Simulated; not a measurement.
# Timings for SiNO: r²SCAN, CCSD(T) and more

SiNO (SMILES [O-]N=[Si]) has 3 atoms, and is taken here with a charge of −1 and with spin multiplicity 1. A run at the CCSD(T)/def2-TZVPPD level (125 basis functions) took 7.5 s, on 1 thread of an Arm Neoverse V1. Every run below took under ten seconds.

Neighbour distances: Si–N 1.60 Å, N–O 1.24 Å. Single points, computed with an electronic-structure code. Each run used 1 thread of an Arm Neoverse V1.
- PBE0 (def2-TZVPD, 120 functions; also forces): 2.3 s; energy −419.23440 hartree, HOMO–LUMO gap 4.36 eV
- CCSD(T) (def2-TZVPPD, 125 functions; 7 frozen orbitals): 7.5 s; energy −418.82434 hartree, correlation energy −0.61963 hartree

No cost ratio is given, since the runs differ in settings.

Another geometry was used too. Neighbour distances: Si–N 1.58 Å, N–O 1.32 Å. Single point, run with an electronic-structure code. Settings: def2-SVPD (67 functions); no search from other starts. r²SCAN-D4 took 1.2 s on 1 thread of an Arm Neoverse V1. Result: energy −419.16007 hartree.

The CCSD(T)/def2-TZVPPD run was launched with `dft run input.yaml --threads 1 --pin off --max-ram 2610MiB --events-out events.jsonl --progress --plain --runs-dir runs`.

Each time is the wall time of a single run on a host shared with other jobs, which makes it rough. The program was a development build of December 2026, and later builds may differ in speed. Unless noted, its times include a search for a lower state from other starts. The results hold for the settings shown, and need not be converged.
